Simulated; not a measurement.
# Timings for CH4OZn: BLYP, CCSD(T) and more

CH4OZn (SMILES O[CH2][ZnH]) has 7 atoms, and is taken here as neutral and with spin multiplicity 1. A run at the CCSD(T)/def2-TZVPP level (182 basis functions) took 62 s, on 2 threads of an Arm Neoverse V1. Every run below took under five minutes.

Neighbour distances include: Zn–C 1.98 Å, C–O 1.43 Å, Zn–H 1.55 Å, O–H 0.96 Å. Single points, computed with an electronic-structure code. Hardware for each run: 2 threads of an Arm Neoverse V1.

| Method | Basis | Energy (hartree) | Correlation energy (hartree) | HOMO–LUMO gap (eV) | Dipole (D) | Wall time | Notes |
| --- | --- | --- | --- | --- | --- | --- | --- |
| BLYP-D4 | def2-TZVPP (182 functions) | −1895.19772 | – | 3.71 | – | 2.1 s |  |
| revPBE-D4 | def2-TZVPP (182 functions) | −1894.99553 | – | 3.80 | – | 2.2 s |  |
| B97M-V | def2-TZVPP (182 functions) | −1894.75684 | – | 4.16 | – | 11 s |  |
| r²SCAN-D4 | def2-TZVPP (182 functions) | −1895.05956 | – | 4.38 | 1.31 | 5.5 s | also forces |
| CAM-B3LYP-D4 | def2-TZVPP (182 functions) | −1895.20504 | – | 7.92 | – | 3.3 s |  |
| HSE06-D4 | def2-TZVPP (182 functions) | −1894.75076 | – | 5.04 | – | 3.3 s |  |
| PBE0-D4 | def2-TZVPP (182 functions) | −1894.75861 | – | 5.80 | – | 3.0 s |  |
| B2PLYP | def2-TZVPP (182 functions) | −1894.76753 | – | – | – | 5.5 s | 11 frozen orbitals |
| MP2 | def2-QZVPP (334 functions) | −1893.90712 | −1.00472 | – | – | 16 s | 11 frozen orbitals |
| RPA@PBE | def2-TZVPP (182 functions) | −1894.12641 | −1.33204 | – | – | 4.7 s | 11 frozen orbitals |
| CCSD(T) | def2-TZVPP (182 functions) | −1893.79454 | −0.93909 | – | – | 62 s | 11 frozen orbitals |

With matching settings and hardware, B2PLYP/def2-TZVPP took about 2.7 times as long as BLYP-D4/def2-TZVPP, RPA@PBE/def2-TZVPP about 2.3 times and CCSD(T)/def2-TZVPP about 30 times. No ratio to BLYP-D4/def2-TZVPP is drawn for r²SCAN-D4/def2-TZVPP or MP2/def2-QZVPP, since the runs differ in settings.

The CCSD(T)/def2-TZVPP run was launched with `dft run in.yaml --threads 2 --pin off --events-out ev --progress --plain --max-ram 4352MiB`.

Each time is the wall time of a single run on a shared host, where other jobs can slow it. The times of the program are those of a development build of December 2026. Unless noted, its times include a search for a lower state from other starts. The results hold for the settings shown, and need not be converged.
